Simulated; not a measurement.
# How long does CCSD(T) take for C3H6AlFSi?

C3H6AlFSi has 12 atoms, and is taken here as neutral and with spin multiplicity 1. A run at the CCSD(T)/def2-TZVPP level (292 basis functions) finished in 4.5 min, on 4 threads of an Arm Neoverse V2. Every run below took under five minutes.

Neighbour distances include: Si–C 1.87 Å, Al–C 1.93 to 2.36 Å, C–F 1.33 Å, C–C 1.35 to 1.53 Å. Single points, run with an electronic-structure code. Each run used 4 threads of an Arm Neoverse V2.

| Method | Basis | Energy (hartree) | Correlation energy (hartree) | HOMO–LUMO gap (eV) | Dipole (D) | Wall time | Notes |
| --- | --- | --- | --- | --- | --- | --- | --- |
| PBE-D4 | def2-TZVPP (292 functions) | −749.20871 | – | 3.70 | 1.69 | 3.2 s | also forces |
| r²SCAN-D4 | def2-TZVPP (292 functions) | −749.57511 | – | 4.13 | 1.81 | 6.5 s | also forces |
| B3LYP-D4 | def2-TZVPP (292 functions) | −749.80475 | – | 5.25 | 1.89 | 6.5 s | also forces |
| PBE0-D4 | def2-TZVPP (292 functions) | −749.27141 | – | 5.67 | – | 4.2 s |  |
| ωB97X-V | def2-TZVPP (292 functions) | −749.58730 | – | 9.85 | – | 11 s |  |
| B2PLYP | def2-TZVPP (292 functions) | −749.33990 | – | – | – | 8.0 s | 14 frozen orbitals |
| MP2 | def2-QZVPP (548 functions) | −748.45136 | −0.99394 | – | – | 32 s | 14 frozen orbitals |
| CCSD(T) | def2-TZVPP (292 functions) | −748.44380 | −1.01164 | – | – | 4.5 min | 14 frozen orbitals |

With matching settings and hardware, r²SCAN-D4/def2-TZVPP took about 2.1 times as long as PBE-D4/def2-TZVPP, and B3LYP-D4/def2-TZVPP about 2.1 times. No ratio to PBE-D4/def2-TZVPP is drawn for the other higher levels, since the runs differ in settings.

The CCSD(T)/def2-TZVPP run was launched with `dft run in.yaml --threads 4 --pin off --events-out ev --progress --plain --max-ram 10444MiB`.

Times are wall-clock times, each measured once on a host shared with other jobs, which makes it rough. The times of the program are those of a development build of December 2026. Unless noted, its times include a search for a lower state from other starts. Results belong to these settings; their convergence is not shown here.
